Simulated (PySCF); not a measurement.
# Timings for C6H12: mPW1PW91 and PBE0

C6H12 (SMILES CC(C)C1CC1) has 18 atoms, and is taken here as neutral and with spin multiplicity 1. A TDDFT calculation at the PBE0/def2-SVPD level (216 basis functions) took 31 s in PySCF, on 1 thread of an Arm Neoverse V1.

Neighbour distances: C–C 1.50 to 1.53 Å, C–H 1.08 to 1.10 Å. TDDFT calculations with polarisability, computed with PySCF 2.14.0 (with in-house routines). Settings: def2-SVPD (216 functions); density fitting. Hardware for each run: 1 thread of an Arm Neoverse V1.
- PBE0 (6 singlets and 2 triplets): 31 s; lowest singlet excitation 7.74 eV, HOMO–LUMO gap 8.85 eV
- mPW1PW91 (3 singlets and 2 triplets): 27 s; lowest singlet excitation 7.74 eV, HOMO–LUMO gap 8.84 eV

No ratio is drawn from the two times, since the runs differ in settings.

Times are wall-clock times, each measured once on a shared host, where other jobs can slow it. The results hold for the settings shown, and need not be converged.
